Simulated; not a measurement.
# C4H11NSi at 3 levels of theory: results, times and hardware

C4H11NSi (SMILES C=C(C)N(C)[SiH3]) has 17 atoms, and is taken here as neutral and with spin multiplicity 1. A geometry optimisation at the PBE0-D4/def2-SVP level (143 basis functions) needed 1.9 min, on 2 threads of an Arm Neoverse V1. Every run below took under ten minutes.

Neighbour distances at the start include: Si–N 1.80 Å, C–N 1.39 to 1.44 Å, C–C 1.37 to 1.50 Å, Si–H 1.47 to 1.51 Å. Geometry optimisations, run with an electronic-structure code.
- revPBE (STO-3G, 45 functions): 58 s on 1 thread of an Arm Neoverse V1; energy −497.19936 hartree, dipole 1.50 D
- B3LYP (STO-3G, 45 functions; unrestricted): 5.7 min on 1 thread of an Intel Xeon at 2.5 GHz (Skylake/Cascade Lake); energy −497.31407 hartree, dipole 1.48 D
- PBE0-D4 (def2-SVP, 143 functions): 1.9 min on 2 threads of an Arm Neoverse V1; energy −502.65861 hartree, dipole 1.57 D

No ratio to revPBE/STO-3G is drawn for B3LYP/STO-3G or PBE0-D4/def2-SVP, since the runs differ in hardware and settings.

The PBE0-D4/def2-SVP run was launched with `dft run input.yaml --threads 2 --pin off --max-ram 3072MiB --backend cpu --events-out ev --progress --plain --runs-dir out`.

Each time is the wall time of a single run on a host shared with other jobs, which makes it rough. The program was a development build of December 2026, and later builds may differ in speed. Unless noted, its times include a search for a lower state from other starts. The results hold for the settings shown, and need not be converged.
